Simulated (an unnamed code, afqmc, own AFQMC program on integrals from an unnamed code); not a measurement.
Timings for H2OF: PBE and more

H2OF has 4 atoms, and is taken here as neutral and with spin multiplicity 2.

Neighbour distances: O–H 0.96 to 1.10 Å. No bond of normal length joins H2O and F, which come within 1.26 Å. The geometry need not be a minimum. Single points, run with the unnamed code.

Method          Basis                       Energy (hartree)  Correlation energy (hartree)  Dipole (D)  Wall time  Hardware                                           Notes
LDA             cc-pVDZ (38 functions)      −174.96050        –                             –           1.7 s      1 thread, Arm Neoverse V1                          unrestricted
PBE             cc-pVDZ (38 functions)      −175.99080        –                             –           3.5 s      1 thread, Arm Neoverse V1                          unrestricted
r²SCAN          cc-pVDZ (38 functions)      −176.08245        –                             2.59        9.0 s      1 thread, Arm Neoverse V1                          unrestricted; also forces
HF              cc-pVDZ (38 functions)      −175.35473        –                             –           0.66 s     1 thread, Arm Neoverse V1                          unrestricted
B3LYP           cc-pVDZ (38 functions)      −176.15510        –                             –           3.6 s      1 thread, Arm Neoverse V1                          unrestricted
r²SCAN0         cc-pVDZ (38 functions)      −176.05008        –                             –           6.0 s      1 thread, Arm Neoverse V1                          unrestricted
ωB97M-V         cc-pVDZ (38 functions)      −176.08959        –                             1.96        15 s       1 thread, Arm Neoverse V1                          unrestricted; also forces
B2PLYP          cc-pVDZ (38 functions)      −176.00877        –                             –           4.0 s      1 thread, Arm Neoverse V1                          2 frozen orbitals; unrestricted
MP2             cc-pVDZ (38 functions)      −175.72335        −0.36862                      –           0.75 s     1 thread, Arm Neoverse V1                          no frozen orbitals; unrestricted
RPA@PBE         cc-pVDZ (38 functions)      −175.94816        −0.66386                      –           6.5 s      1 thread, Arm Neoverse V1                          2 frozen orbitals; unrestricted
SC-NEVPT2(3,3)  cc-pVDZ (38 functions)      −175.72662        –                             –           1.4 s      1 thread, Arm Neoverse V1                          frozen core; restricted open-shell
CCSD(T)         cc-pVDZ (38 functions)      −175.75004        −0.39531                      –           8.5 s      1 thread, Arm Neoverse V1                          2 frozen orbitals; unrestricted; also forces
CCSD(T)         def2-QZVPP (174 functions)  −175.99737        −0.56426                      –           55 s       1 × NVIDIA H100 + 1 thread, AMD EPYC 7R13 (Zen 3)  2 frozen orbitals; unrestricted
CCSDT(Q)        cc-pVDZ (38 functions)      −175.75156        −0.39683                      –           47 s       1 thread, Arm Neoverse V1                          2 frozen orbitals; unrestricted

No ratio to PBE/cc-pVDZ is drawn for the higher levels, because of different hardware or settings or searches for a lower state. CCSDT(Q)/cc-pVDZ lies 1.52 millihartree below CCSD(T)/cc-pVDZ.

The geometry is the same as above. Single point, run with afqmc (an in-house AFQMC program). Settings: cc-pVTZ (88 functions); unrestricted; 15 correlated electrons; integrals made beforehand. AFQMC/CISD (phaseless, with the CISD trial state; statistical error 0.31 millihartree) result: energy −175.93685 hartree.

The AFQMC/CISD/cc-pVTZ run was launched with:
    afqmc ham --method phaseless --trial cisd --walkers 1400 --populations 20 --least-time 60 --time-step 0.005 --steps-per-block 50 --equilibration-blocks 28 --max-blocks 4000 --target-error 0.00023 --factor-cut 1e-05 --start spin_pure --seed 657 --release-times 0.24,0.51,0.99,1.5 --release-step 0.03 --release-every 4 --taylor-order 6

Each time is the wall time of a single run on a shared host, where other jobs can slow it. Other jobs may have used the GPU too. The times of the unnamed code are those of a development build of December 2026. Unless noted, its times include a search for a lower state from other starts. Results belong to these settings; their convergence is not shown here.
